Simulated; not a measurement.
# What PBE and CCSD(T) cost for CH5B2N

CH5B2N has 9 atoms, and is taken here as neutral and with spin multiplicity 1. A run at the CCSD(T)/def2-TZVPP level (194 basis functions) needed 36 s, on 2 threads of an AMD EPYC 7R13 (Zen 3).

Neighbour distances include: B–N 1.43 Å, B–C 1.58 Å, B–B 1.93 Å, N–H 1.01 Å. Single points, run with an electronic-structure code. Settings: def2-TZVPP (194 functions). Hardware for each run: 2 threads of an AMD EPYC 7R13 (Zen 3).
- PBE-D4: 1.8 s; energy −145.45355 hartree
- r²SCAN-D4: 2.7 s; energy −145.56846 hartree
- B3LYP-D4: 2.5 s; energy −145.68130 hartree
- PBE0-D4: 2.3 s; energy −145.47831 hartree, HOMO–LUMO gap 7.66 eV
- ωB97M-V: 6.0 s; energy −145.59179 hartree
- CCSD(T) (4 frozen orbitals): 36 s; energy −145.32256 hartree, correlation energy −0.62953 hartree

On like hardware and at like settings, r²SCAN-D4 took about 1.5 times as long as PBE-D4, ωB97M-V about 3.3 times and CCSD(T) about 20 times.

The CCSD(T) run was launched with `dft run in.yaml --threads 2 --pin off --events-out ev --progress --plain --max-ram 4352MiB`.

Each time is the wall time of a single run on a host shared with other jobs, which makes it rough. The program was a development build of December 2026, and later builds may differ in speed. Unless noted, its times include a search for a lower state from other starts. The results hold for the settings shown, and need not be converged.
